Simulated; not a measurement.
# The cost of calculations on Al48P47

The system is a supercell of composition Al48P47. A run at the HSE06 level (95 atoms, 1×1×1 shifted k mesh) took 47 s, on one NVIDIA GB200 GPU and 8 threads of an Arm Neoverse V2.

Cell: 95 atoms, edges of 11.585, 13.377 and 12.676 Å, angles of 90°, 20.68 Å³ per atom. Single point with forces, populations and analysis of states, run with an electronic-structure code. Settings: plane waves to 420 eV with PAW; a 1×1×1 shifted k mesh; spin-polarised; symmetry off. HSE06 took 47 s on one NVIDIA GB200 GPU and 8 threads of an Arm Neoverse V2. Result: largest force 0.125 eV/Å.

At one k point in this cell, the results of HSE06 may be off.

Starting cell: 95 atoms, edges of 11.585, 13.377 and 12.676 Å, angles of 90°, 20.68 Å³ per atom. Its atoms' positions may differ from those above. Relaxation of the atoms, run with an electronic-structure code. Further output: populations. Settings: plane waves to 420 eV with PAW; a 1×1×1 shifted k mesh; spin-polarised; symmetry off. PBEsol took 9.2 s on one NVIDIA GB200 GPU and 8 threads of an Arm Neoverse V2. Result: gap 0.39 eV, net moment 1.00 μB.

The HSE06 run was launched with `dft run in.yaml --threads 8 --pin off --max-ram 118750MiB --runs-dir r --events-out ev --progress --plain --backend cuda --devices 0, --max-vram 170GiB`.

Each time is the wall time of a single run on a host shared with other jobs, which makes it rough. Other jobs may have used the GPU too. The program was a development build of December 2026, and later builds may differ in speed. With spin, its times can include a search for a lower state. Gaps lie between the cell's highest filled and lowest empty level on the k mesh. The results hold for the settings shown, and need not be converged.
